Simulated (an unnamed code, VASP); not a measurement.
# What r²SCAN cost for Cs2TlF3

The system is a crystal of composition Cs2TlF3. A relaxation of cell and atoms at the r²SCAN+rVV10 level (6 atoms, 4×4×4 k mesh) took 39 min in VASP, with 1 MPI rank on an AMD EPYC (Zen 5).

Starting cell: 6 atoms, space group R-3m, edges of 5.502 Å, angles of 79.8°, 26.59 Å³ per atom. Relaxation of cell and atoms, computed with VASP 6.6.1. Settings: plane waves to 600 eV with PAW (Cs_sv, F, Tl_d); a 4×4×4 k mesh; no spin polarisation. r²SCAN+rVV10 took 39 min with 1 MPI rank on an AMD EPYC (Zen 5). Result: relaxed volume 25.60 Å³/atom, gap 3.64 eV.

The time of r²SCAN+rVV10 includes a first step with PBE, which took 56 s.

Starting cell: 6 atoms, space group R-3m, edges of 6.166 Å, angles of 60.8°, 28.15 Å³ per atom. Relaxation of cell and atoms, computed with the unnamed code. Further output: fields on a grid. Settings: plane waves to 420 eV with PAW; a 4×4×4 k mesh; no spin polarisation; PBEsol. Result: relaxed volume 26.59 Å³/atom, gap 3.40 eV.

Each step of the r²SCAN+rVV10 run was launched with `mpirun -np 1 vasp_std > vasp.out`.

Each time is the wall time of a single run on a host shared with other jobs, which makes it rough. Gaps are read on the k mesh, which can miss the band edges. Results belong to these settings; their convergence is not shown here.
